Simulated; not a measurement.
# The cost of calculations on Na32GeF31

The system is a supercell of composition Na32GeF31 with a charge of −1 per cell. A run at the HSE06 level (64 atoms, 1×1×1 shifted k mesh) finished in 36 s, on one NVIDIA GB300 GPU and 8 threads of an Arm Neoverse V2.

Cell: 64 atoms, edges of 9.260 Å, angles of 90°, 12.41 Å³ per atom. Single point with forces, populations and analysis of states, computed with an electronic-structure code. Settings: plane waves to 420 eV with PAW; a 1×1×1 shifted k mesh; spin-polarised; symmetry off. HSE06 took 36 s on one NVIDIA GB300 GPU and 8 threads of an Arm Neoverse V2. Result: gap 1.50 eV, largest force 0.079 eV/Å, net moment 2.00 μB.

Starting cell: 64 atoms, edges of 9.260 Å, angles of 90°, 12.41 Å³ per atom. Its atoms' positions may differ from those above. Relaxation of the atoms, run with an electronic-structure code. Further output: populations and fields on a grid. Settings: plane waves to 420 eV with PAW; a 1×1×1 shifted k mesh; no spin polarisation; symmetry off. PBEsol took 18 s on one NVIDIA H100 GPU and 2 threads of an AMD EPYC 7R13 (Zen 3). Result: no gap.

The HSE06 run was launched with `dft run in.yaml --threads 8 --pin off --max-ram 118750MiB --runs-dir r --events-out ev --progress --plain --backend cuda --devices 0,`.

Each time is the wall time of a single run on a host shared with other jobs, which makes it rough. Other jobs may have used the GPU too. The times of the program are those of a development build of December 2026. With spin, its times can include a search for a lower state. Gaps lie between the cell's highest filled and lowest empty level on the k mesh. The 1×1×1 mesh is coarse, and a denser one would cost more. The results hold for the settings shown, and need not be converged.
